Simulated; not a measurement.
# How long does r²SCAN take for LiRh2Sn?

The system is a crystal of composition LiRh2Sn. A relaxation of cell and atoms at the r²SCAN level (4 atoms, 14×14×14 k mesh) finished in 2.2 min, on 1 thread of an Arm Neoverse V1. Every run below took under five minutes.

Starting cell: 4 atoms, space group Fm-3m, edges of 4.385 Å, angles of 60°, 14.90 Å³ per atom. Relaxations of cell and atoms, computed with an electronic-structure code. Settings: a 14×14×14 k mesh; no spin polarisation.

| Method | Basis | Relaxed volume (Å³/atom) | Gap (eV) | Wall time | Hardware |
| --- | --- | --- | --- | --- | --- |
| PBE | PAW, 420 eV | 14.88 | none | 36 s | 1 thread, Arm Neoverse V2 |
| r²SCAN | PAW, 500 eV | 14.49 | none | 2.2 min | 1 thread, Arm Neoverse V1 |

No cost ratio is given, since the runs differ in hardware and settings.

The r²SCAN run was launched with `dft run input.yaml --threads 1 --pin off --max-ram 2560MiB --backend cpu --events-out ev --progress --plain --runs-dir out`.

Times are wall-clock times, each measured once on a shared host, where other jobs can slow it. The times of the program are those of a development build of December 2026. Results belong to these settings; their convergence is not shown here.
